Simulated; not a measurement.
# The cost of calculations on CH7SbSn

CH7SbSn has 10 atoms, and is taken here with a charge of +1 and with spin multiplicity 2. A run at the ωB97X/x2c-TZVPPall level (249 basis functions) took 2.1 min, on 4 threads of an Arm Neoverse V1. Every run below took under five minutes.

Neighbour distances include: C–Sb 2.16 Å, Sn–C 2.14 Å, Sb–H 1.71 Å, Sn–H 1.71 Å. Single points, run with an electronic-structure code. Each run used 4 threads of an Arm Neoverse V1.

| Method | Basis | Energy (hartree) | Wall time | Notes |
| --- | --- | --- | --- | --- |
| ωB97X | x2c-TZVPPall (249 functions) | −12699.97120 | 2.1 min | restricted open-shell; also forces |
| B2PLYP | STO-3G (66 functions) | −12259.32504 | 1.8 s | 37 frozen orbitals; unrestricted |

No cost ratio is given, since the runs differ in settings.

The ωB97X/x2c-TZVPPall run was launched with `dft run in.yaml --threads 4 --pin off --events-out ev --progress --plain --max-ram 10444MiB`.

Times are wall-clock times, each measured once on a host shared with other jobs, which makes it rough. The program was a development build of December 2026, and later builds may differ in speed. Unless noted, its times include a search for a lower state from other starts. Results belong to these settings; their convergence is not shown here.
